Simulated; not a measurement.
# How long does CCSD(T) take for CuZnNO?

CuZnNO (SMILES O=[N+]1[Cu-][Zn]1) has 4 atoms, and is taken here as neutral and with spin multiplicity 1. A run at the CCSD(T)/def2-TZVP level (155 basis functions) needed 2.6 min, on 2 threads of an Arm Neoverse V2. Every run below took under five minutes.

Neighbour distances: Cu–Zn 2.25 Å, Zn–N 2.16 Å, Cu–N 1.93 Å, N–O 1.25 Å. Single points, computed with an electronic-structure code. Each one ran with 2 threads of an Arm Neoverse V2.
- r²SCAN-D4 (def2-SVP, 90 functions; no search from other starts): 1.4 s; energy −3549.11080 hartree
- HF (STO-3G, 46 functions): 3.0 s; energy −3505.07676 hartree

No cost ratio is given, since the runs differ in settings.

Another geometry was used too. Neighbour distances: Cu–Zn 2.39 Å, Zn–N 2.28 Å, Cu–N 1.92 Å, N–O 1.19 Å. Single point, computed with an electronic-structure code. Settings: def2-TZVP (155 functions). CCSD(T) (12 frozen orbitals) took 2.6 min on 2 threads of an Arm Neoverse V2. Result: energy −3547.64293 hartree, correlation energy −1.67831 hartree.

The CCSD(T)/def2-TZVP run was launched with `dft run input.yaml --threads 2 --pin off --max-ram 4350MiB --events-out events.jsonl --progress --plain --runs-dir runs`.

Each time is the wall time of a single run on a host shared with other jobs, which makes it rough. The program was a development build of December 2026, and later builds may differ in speed. Unless noted, its times include a search for a lower state from other starts. Results belong to these settings; their convergence is not shown here.
